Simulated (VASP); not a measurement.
# How long does r²SCAN take for NbC2?

The system is a crystal of composition NbC2. A run at the r²SCAN level (3 atoms, 12×12×10 k mesh) finished in 3.0 min in VASP, with 1 MPI rank on an Intel Xeon. Every run below took under five minutes.

Cell: 3 atoms, space group P-6m2, edges of 3.173, 3.173 and 3.918 Å, angles of 90°, 90° and 120°, 11.39 Å³ per atom. Single points with forces and stress, run with VASP 6.6.1. Settings: a 12×12×10 k mesh; no spin polarisation. Each run used 1 MPI rank on an Intel Xeon.

| Method | Basis | Gap (eV) | Pressure (GPa) | Largest force (eV/Å) | Wall time | Notes |
| --- | --- | --- | --- | --- | --- | --- |
| PBE | PAW (C, Nb_sv), 600 eV | none | −0.3 | 0.085 | 50 s |  |
| r²SCAN | PAW (C, Nb_sv), 660 eV | none | −1.9 | 0.180 | 3.0 min | also fields on a grid |

No cost ratio is given, since the runs differ in settings. The time of r²SCAN includes a first step with PBE, which took 45 s.

Each step of the r²SCAN run was launched with `mpirun -np 1 vasp_std > vasp.out`.

Each time is the wall time of a single run on a shared host, where other jobs can slow it. The results hold for the settings shown, and need not be converged.
